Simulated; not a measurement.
# The cost of calculations on C5H7

C5H7 has 12 atoms, and is taken here as neutral and with spin multiplicity 2. A run at the CCSD(T)/def2-TZVP level (197 basis functions) needed 8.3 min, on 4 threads of an Arm Neoverse V2, building on an earlier run. Every run below took under ten minutes.

Neighbour distances: C–C 1.48 to 1.54 Å, C–H 1.09 to 1.11 Å. Single points, computed with an electronic-structure code. Settings: def2-TZVP (197 functions); unrestricted; no search from other starts; started from an earlier run. Each one ran with 4 threads of an Arm Neoverse V2.

| Method | Energy (hartree) | Correlation energy (hartree) | Dipole (D) | Wall time | Notes |
| --- | --- | --- | --- | --- | --- |
| PBE-D4 | −194.42672 | – | 0.46 | 2.5 s | also forces |
| r²SCAN-D4 | −194.56674 | – | – | 4.1 s |  |
| BHLYP-D4 | −194.56375 | – | – | 3.1 s |  |
| PBE0-D4 | −194.45510 | – | – | 2.9 s |  |
| r²SCAN0-D4 | −194.55176 | – | – | 4.7 s |  |
| RPA@PBE | −194.61136 | −1.29757 | – | 3.9 s | 5 frozen orbitals |
| CCSD(T) | −194.22620 | −0.86587 | – | 8.3 min | 5 frozen orbitals |

No ratio to PBE-D4 is drawn for the higher levels, since the runs differ in settings.

The CCSD(T) run was launched with `dft run in.yaml --threads 4 --pin off --events-out ev --progress --plain --max-ram 4787MiB`.

Each time is the wall time of a single run on a shared host, where other jobs can slow it. The program was a development build of December 2026, and later builds may differ in speed. The results hold for the settings shown, and need not be converged.
